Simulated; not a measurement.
C4H3ClN2S at 3 levels of theory: results, times and hardware

C4H3ClN2S (SMILES N=Cc1ncsc1Cl) has 11 atoms, and is taken here as neutral and with spin multiplicity 1. A run at the CCSD(T)/def2-SVP level (135 basis functions) needed 19 s, on 4 threads of an Arm Neoverse V2. Every run below took under a minute.

Neighbour distances include: C–Cl 1.70 Å, C–S 1.74 Å, C–N 1.28 to 1.37 Å, C–C 1.39 to 1.47 Å. Single points, computed with an electronic-structure code. Each run used 4 threads of an Arm Neoverse V2.

Method   Basis                       Energy (hartree)  Correlation energy (hartree)  Wall time  Notes
MP2      def2-TZVPP (312 functions)  −1120.60596       −1.38722                      9.0 s      16 frozen orbitals
CCSD(T)  def2-SVP (135 functions)    −1119.81697       −1.19822                      19 s       16 frozen orbitals

No cost ratio is given, since the runs differ in settings.

Another geometry was used too. Neighbour distances include: C–Cl 1.69 Å, C–S 1.73 to 1.74 Å, C–N 1.26 to 1.36 Å, C–C 1.38 to 1.45 Å. Single point, run with an electronic-structure code. Settings: def2-SVP (135 functions); no search from other starts. r²SCAN-D4 took 1.9 s on 4 threads of an Arm Neoverse V2. Result: energy −1121.42577 hartree.

The CCSD(T)/def2-SVP run was launched with:
    dft run input.yaml --threads 4 --pin off --max-ram 7830MiB --events-out events.jsonl --progress --plain --runs-dir runs

Times are wall-clock times, each measured once on a shared host, where other jobs can slow it. The times of the program are those of a development build of December 2026. Unless noted, its times include a search for a lower state from other starts. Results belong to these settings; their convergence is not shown here.
